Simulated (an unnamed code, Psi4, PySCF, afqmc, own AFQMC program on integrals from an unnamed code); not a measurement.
GeO: results and run times by method

GeO has 2 atoms, and is taken here with a charge of +1 and with spin multiplicity 2.

Neighbour distances: Ge–O 1.85 Å. Single points, computed with the unnamed code.

Method    Basis                        Energy (hartree)  Correlation energy (hartree)  Wall time  Hardware                                            Notes
PBE       cc-pVDZ (41 functions)       −2151.41616       –                             2.5 s      1 thread, AMD EPYC 7R13 (Zen 3)                     unrestricted
r²SCAN    cc-pVDZ (41 functions)       −2151.75026       –                             8.0 s      1 thread, AMD EPYC 7R13 (Zen 3)                     unrestricted
HF        cc-pVDZ (41 functions)       −2149.86357       –                             2.0 s      1 thread, AMD EPYC 7R13 (Zen 3)                     unrestricted
B3LYP     cc-pVDZ (41 functions)       −2151.85132       –                             3.1 s      1 thread, AMD EPYC 7R13 (Zen 3)                     unrestricted
PBE0      cc-pVDZ (41 functions)       −2151.46030       –                             3.0 s      1 thread, AMD EPYC 7R13 (Zen 3)                     unrestricted
ωB97M-V   cc-pVDZ (41 functions)       −2151.67643       –                             10 s       1 thread, AMD EPYC 7R13 (Zen 3)                     unrestricted
B2PLYP    cc-pVDZ (41 functions)       −2151.33469       –                             4.3 s      1 thread, AMD EPYC 7R13 (Zen 3)                     15 frozen orbitals; unrestricted
MP2       6-31G* (50 functions)        −2149.96855       −0.36913                      4.5 s      1 thread, Arm Neoverse V1                           10 frozen orbitals; restricted open-shell
RPA@PBE   cc-pVDZ (41 functions)       −2150.18573       −0.35563                      4.3 s      1 thread, AMD EPYC 7R13 (Zen 3)                     15 frozen orbitals; unrestricted
CCSD(T)   cc-pVDZ (41 functions)       −2150.09140       −0.22783                      14 s       1 thread, AMD EPYC 7R13 (Zen 3)                     15 frozen orbitals; unrestricted
CCSD(T)   def2-QZVPPD (161 functions)  −2150.27186       −0.30046                      19 s       1 × NVIDIA H100 + 1 thread, AMD EPYC 7R13 (Zen 3)   15 frozen orbitals; unrestricted
CCSDT(Q)  cc-pVDZ (41 functions)       −2150.09357       −0.23000                      28 s       1 thread, AMD EPYC 7R13 (Zen 3)                     15 frozen orbitals; unrestricted
CCSDTQ    cc-pVDZ (41 functions)       −2150.09334       −0.22977                      43 s       1 × NVIDIA H100 + 2 threads, AMD EPYC 7R13 (Zen 3)  15 frozen orbitals; unrestricted

No ratio to PBE/cc-pVDZ is drawn for the higher levels, because of different hardware or settings or searches for a lower state. CCSDTQ/cc-pVDZ lies 1.94 millihartree below CCSD(T)/cc-pVDZ.

The geometry is the same as above. Single point, run with afqmc (an in-house AFQMC program). Settings: aug-cc-pVTZ (105 functions); unrestricted; 9 correlated electrons; integrals made beforehand. AFQMC/CISD (phaseless, with the CISD trial state; statistical error 0.15 millihartree) result: energy −2150.25125 hartree.

Another geometry was used too. Neighbour distances: Ge–O 1.62 Å. Single points, computed with Psi4 1.11. Settings: cc-pVTZ (73 functions); unrestricted. Hardware for each run: 1 thread of an Intel Xeon at 2.5 GHz (Skylake/Cascade Lake).

Method   Energy (hartree)  Correlation energy (hartree)  Notes
PBE      −2151.51143       –
M06-L    −2151.83273       –
HF       −2149.93522       –
PBE0     −2151.54209       –
B2PLYP   −2151.46467       –                             10 frozen orbitals; density fitting for correlation
MP2      −2150.27201       −0.33679                      10 frozen orbitals
MP3      −2150.27486       −0.33965                      10 frozen orbitals
CCSD(T)  −2150.31286       −0.37765                      10 frozen orbitals

MP2 gives 89 % of the correlation energy of CCSD(T). The T1 diagnostic reaches 0.064, so coupled cluster is less dependable here than usual.

Another geometry was used too. Neighbour distances: Ge–O 1.58 Å. Single points, run with PySCF 2.14.0. Settings: STO-3G (23 functions); unrestricted.

Method   Energy (hartree)  Correlation energy (hartree)  Notes
PBE      −2126.49249       –
r²SCAN   −2126.98482       –
HF       −2125.32533       –
PBE0     −2126.64258       –
B2PLYP   −2126.53044       –                             10 frozen orbitals
MP2      −2125.40836       −0.08304                      10 frozen orbitals
CISD     −2125.43263       −0.10730                      10 frozen orbitals
CCSD(T)  −2125.45294       −0.12761                      10 frozen orbitals
CCSDT    −2125.45621       −0.13088                      10 frozen orbitals

CCSDT lies 3.27 millihartree below CCSD(T). The T1 diagnostic reaches 0.076, so coupled cluster is less dependable here than usual.

The AFQMC/CISD/aug-cc-pVTZ run was launched with:
    afqmc ham --method phaseless --trial cisd --walkers 600 --populations 10 --least-time 60 --time-step 0.005 --steps-per-block 50 --equilibration-blocks 28 --max-blocks 4000 --target-error 0.00018 --factor-cut 1e-05 --start spin_pure --seed 7954 --release-times 0.24,0.51,0.99,1.62,2.4 --release-step 0.03 --release-every 3 --taylor-order 6

Each time is the wall time of a single run on a shared host, where other jobs can slow it. Other jobs may have used the GPU too. The times of the unnamed code are those of a development build of December 2026. Unless noted, its times include a search for a lower state from other starts. The results hold for the settings shown, and need not be converged.
